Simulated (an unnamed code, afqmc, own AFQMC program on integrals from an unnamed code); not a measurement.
GaP at 14 levels of theory: results, times and hardware

GaP has 2 atoms, and is taken here with a charge of −1 and with spin multiplicity 4, which need not be its ground state. A run at the CCSDT(Q)/aug-cc-pVTZ level (109 basis functions) finished in 37 s in the unnamed code, on one NVIDIA H100 GPU and 2 threads of an AMD EPYC 7R13 (Zen 3).

Neighbour distances: Ga–P 2.35 Å. Single points, computed with the unnamed code.

Method               Basis                        Energy (hartree)  Correlation energy (hartree)  Wall time  Hardware                                            Notes
PBE                  aug-cc-pVTZ (109 functions)  −2265.75466       –                             14 s       1 × NVIDIA H100 + 2 threads, AMD EPYC 7R13 (Zen 3)  unrestricted
revPBE               aug-cc-pVTZ (109 functions)  −2266.00090       –                             6.5 s      1 × NVIDIA H100 + 2 threads, AMD EPYC 7R13 (Zen 3)  unrestricted
r²SCAN               aug-cc-pVTZ (109 functions)  −2266.16300       –                             11 s       1 × NVIDIA H100 + 2 threads, AMD EPYC 7R13 (Zen 3)  unrestricted
HF                   aug-cc-pVTZ (109 functions)  −2264.00234       –                             44 s       1 thread, AMD EPYC 7R13 (Zen 3)                     unrestricted
B3LYP                aug-cc-pVTZ (109 functions)  −2266.27008       –                             12 s       1 × NVIDIA H100 + 2 threads, AMD EPYC 7R13 (Zen 3)  unrestricted
PBE0                 aug-cc-pVTZ (109 functions)  −2265.81884       –                             10 s       1 × NVIDIA H100 + 2 threads, AMD EPYC 7R13 (Zen 3)  unrestricted
ωB97M-V              aug-cc-pVTZ (109 functions)  −2266.07051       –                             14 s       1 × NVIDIA H100 + 2 threads, AMD EPYC 7R13 (Zen 3)  unrestricted
B2PLYP               aug-cc-pVTZ (109 functions)  −2265.66227       –                             9.0 s      1 × NVIDIA H100 + 2 threads, AMD EPYC 7R13 (Zen 3)  19 frozen orbitals; unrestricted
MP2                  def2-QZVPPD (171 functions)  −2264.17003       −0.16552                      2.0 min    1 thread, Arm Neoverse V2                           19 frozen orbitals; unrestricted
RPA@PBE              aug-cc-pVTZ (109 functions)  −2264.31154       −0.34513                      8.0 s      1 × NVIDIA H100 + 2 threads, AMD EPYC 7R13 (Zen 3)  19 frozen orbitals; unrestricted
FIC-NEVPT4(SD)(3,5)  STO-3G (27 functions)        −2253.14022       –                             16 s       1 thread, Intel Xeon at 2.5 GHz                     frozen core; restricted open-shell; scalar-relativistic
CCSD(T)              def2-TZVPPD (102 functions)  −2264.15719       −0.20745                      2.2 min    1 thread, Arm Neoverse V2                           19 frozen orbitals; unrestricted
CCSDT(Q)             aug-cc-pVTZ (109 functions)  −2264.21421       −0.22559                      37 s       1 × NVIDIA H100 + 2 threads, AMD EPYC 7R13 (Zen 3)  19 frozen orbitals; restricted open-shell

No ratio to PBE/aug-cc-pVTZ is drawn for the higher levels, because of different hardware or settings or searches for a lower state. The highest filled level lies above zero in at least one run, where the extra charge is then held only by the finite basis. ⟨S²⟩ of the unrestricted determinant reaches 3.90, against 3.75 for a pure spin state.

The geometry is the same as above. Single point, computed with afqmc (an in-house AFQMC program). Settings: aug-cc-pVDZ (63 functions); unrestricted; 9 correlated electrons; integrals made beforehand. AFQMC/HF (phaseless, with the HF trial state; statistical error 1.42 millihartree) result: energy −2264.09449 hartree.

The CCSDT(Q)/aug-cc-pVTZ run was launched with:
    dft run in.yaml --threads 2 --pin off --events-out ev --progress --plain --max-ram 24576MiB --backend cuda --devices 0, --max-vram 18GiB

Times are wall-clock times, each measured once on a host shared with other jobs, which makes it rough. Other jobs may have used the GPU too. The times of the unnamed code are those of a development build of December 2026. Unless noted, its times include a search for a lower state from other starts. Results belong to these settings; their convergence is not shown here.
